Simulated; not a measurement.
# Timings for C2H6O3SSi: r²SCAN, CCSD(T) and more

C2H6O3SSi (SMILES O[Si]1(O)OCCS1) has 13 atoms, and is taken here as neutral and with spin multiplicity 1. A run at the CCSD(T)/def2-SVP level (136 basis functions) needed 17 s, on 4 threads of an Arm Neoverse V2. Every run below took under a minute.

Neighbour distances include: Si–S 2.14 Å, C–S 1.85 Å, Si–O 1.64 to 1.67 Å, C–O 1.42 Å. Single points, run with an electronic-structure code. Each run used 4 threads of an Arm Neoverse V2.

| Method | Basis | Energy (hartree) | Correlation energy (hartree) | Wall time | Notes |
| --- | --- | --- | --- | --- | --- |
| MP2 | def2-TZVPP (323 functions) | −991.96271 | −1.33538 | 6.0 s | 15 frozen orbitals |
| CCSD(T) | def2-SVP (136 functions) | −991.12132 | −1.12511 | 17 s | 15 frozen orbitals |

No cost ratio is given, since the runs differ in settings.

Another geometry was used too. Neighbour distances include: Si–S 2.15 Å, C–S 1.83 Å, Si–O 1.61 to 1.62 Å, C–O 1.40 Å. Single point, computed with an electronic-structure code. Settings: def2-SVP (136 functions); no search from other starts. r²SCAN-D4 took 1.6 s on 4 threads of an Arm Neoverse V2. Result: energy −992.68704 hartree.

The CCSD(T)/def2-SVP run was launched with `dft run input.yaml --threads 4 --pin off --max-ram 7830MiB --events-out events.jsonl --progress --plain --runs-dir runs`.

Times are wall-clock times, each measured once on a shared host, where other jobs can slow it. The times of the program are those of a development build of December 2026. Unless noted, its times include a search for a lower state from other starts. Results belong to these settings; their convergence is not shown here.
